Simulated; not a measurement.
# What PBE and CCSD(T) cost for Mg2Al2

Mg2Al2 has 4 atoms, and is taken here with a charge of +1 and with spin multiplicity 2. A run at the CCSD(T)/def2-TZVPP level (148 basis functions) finished in 68 s, on 2 threads of an Intel Xeon Platinum 8488C (Sapphire Rapids), building on an earlier run. Every run below took under five minutes.

Neighbour distances: Al–Al 2.65 Å, Mg–Al 2.77 to 2.78 Å, Mg–Mg 3.04 Å. Single points, run with an electronic-structure code. Settings: unrestricted; no search from other starts; started from an earlier run. Hardware for each run: 2 threads of an Intel Xeon Platinum 8488C (Sapphire Rapids).

| Method | Basis | Energy (hartree) | Correlation energy (hartree) | Wall time | Notes |
| --- | --- | --- | --- | --- | --- |
| BLYP-D4 | def2-TZVP (138 functions) | −884.82050 | – | 2.4 s |  |
| PBE-D4 | def2-TZVP (138 functions) | −884.28737 | – | 2.9 s |  |
| r²SCAN-D4 | def2-TZVP (138 functions) | −884.67699 | – | 7.0 s |  |
| HSE06-D4 | def2-TZVP (138 functions) | −884.33681 | – | 3.9 s |  |
| LC-ωPBE | def2-TZVP (138 functions) | −884.42144 | – | 6.5 s |  |
| PBE0-D4 | def2-TZVP (138 functions) | −884.35837 | – | 3.4 s |  |
| PBE-QIDH | def2-TZVP (138 functions) | −884.09325 | – | 7.0 s | 12 frozen orbitals |
| CCSD(T) | def2-TZVPP (148 functions) | −883.38875 | −0.56030 | 68 s | 12 frozen orbitals |

No ratio to PBE-D4/def2-TZVP is drawn for the higher levels, because of different settings or a start from an earlier run.

The CCSD(T)/def2-TZVPP run was launched with `dft run in.yaml --threads 2 --pin off --events-out ev --progress --plain --max-ram 4352MiB`.

Each time is the wall time of a single run on a host shared with other jobs, which makes it rough. The program was a development build of December 2026, and later builds may differ in speed. Results belong to these settings; their convergence is not shown here.
